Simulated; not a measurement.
# MgSiHO2 at 2 levels of theory: results, times and hardware

MgSiHO2 has 5 atoms, and is taken here with a charge of −1 and with spin multiplicity 1. A run at the r²SCAN-D4/def2-SVPD level (99 basis functions) finished in 6.3 s, on 1 thread of an AMD EPYC (Zen 3).

Neighbour distances: Mg–Si 2.40 Å, Si–O 1.54 Å. No bond of normal length joins MgSiO2 and H, which come within 2.16 Å. Single points, computed with an electronic-structure code. Each one ran with 1 thread of an AMD EPYC (Zen 3).
- r²SCAN-D4 (def2-SVPD, 99 functions; no search from other starts): 6.3 s; energy −640.29747 hartree
- HF (STO-3G, 29 functions): 0.58 s; energy −630.57482 hartree

No cost ratio is given, since the runs differ in settings.

The r²SCAN-D4/def2-SVPD run was launched with `dft run input.yaml --threads 1 --pin off --max-ram 2610MiB --events-out events.jsonl --progress --plain --runs-dir runs`.

Each time is the wall time of a single run on a shared host, where other jobs can slow it. The program was a development build of December 2026, and later builds may differ in speed. Unless noted, its times include a search for a lower state from other starts. Results belong to these settings; their convergence is not shown here.
